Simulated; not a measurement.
# Timings for C4H7FOS2: r²SCAN, CCSD(T) and more

C4H7FOS2 (SMILES CC(=O)CSSCF) has 15 atoms, and is taken here as neutral and with spin multiplicity 1. A run at the CCSD(T)/def2-SVP level (155 basis functions) finished in 41 s, on 4 threads of an Arm Neoverse V2. Every run below took under a minute.

Neighbour distances include: S–S 2.06 Å, C–S 1.81 to 1.83 Å, C–F 1.36 Å, C–O 1.21 Å. Single points, computed with an electronic-structure code. Each one ran with 4 threads of an Arm Neoverse V2.

| Method | Basis | Energy (hartree) | Correlation energy (hartree) | Wall time | Notes |
| --- | --- | --- | --- | --- | --- |
| MP2 | def2-TZVPP (368 functions) | −1126.55520 | −1.49511 | 11 s | 16 frozen orbitals |
| CCSD(T) | def2-SVP (155 functions) | −1125.66426 | −1.28027 | 41 s | 16 frozen orbitals |

No ratio is drawn from the two times, since the runs differ in settings.

Another geometry was used too. Neighbour distances include: S–S 2.02 Å, C–S 1.83 to 1.85 Å, C–F 1.36 Å, C–O 1.21 Å. Single point, run with an electronic-structure code. Settings: def2-SVP (155 functions); no search from other starts. r²SCAN-D4 took 2.0 s on 4 threads of an Arm Neoverse V2. Result: energy −1127.35330 hartree.

The CCSD(T)/def2-SVP run was launched with `dft run input.yaml --threads 4 --pin off --max-ram 7830MiB --events-out events.jsonl --progress --plain --runs-dir runs`.

Each time is the wall time of a single run on a host shared with other jobs, which makes it rough. The times of the program are those of a development build of December 2026. Unless noted, its times include a search for a lower state from other starts. The results hold for the settings shown, and need not be converged.
